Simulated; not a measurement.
How long does r²SCAN take for CH6AlBO?

CH6AlBO (SMILES B=[O+][AlH2-][CH3]) has 10 atoms, and is taken here as neutral and with spin multiplicity 1. A run at the r²SCAN-D4/def2-SVP level (90 basis functions) took 1.3 s, on 2 threads of an Arm Neoverse V1. Every run below took under ten seconds.

Neighbour distances include: Al–O 1.92 Å, Al–C 2.00 Å, B–O 1.19 Å, Al–H 1.57 Å. Single points, computed with an electronic-structure code. Each run used 2 threads of an Arm Neoverse V1.

Method     Basis                    Energy (hartree)  Wall time  Notes
r²SCAN-D4  def2-SVP (90 functions)  −383.95486        1.3 s      no search from other starts
HF         STO-3G (30 functions)    −378.18775        0.12 s

No cost ratio is given, since the runs differ in settings.

The r²SCAN-D4/def2-SVP run was launched with:
    dft run input.yaml --threads 2 --pin off --max-ram 4350MiB --events-out events.jsonl --progress --plain --runs-dir runs

Each time is the wall time of a single run on a shared host, where other jobs can slow it. The program was a development build of December 2026, and later builds may differ in speed. Unless noted, its times include a search for a lower state from other starts. The results hold for the settings shown, and need not be converged.
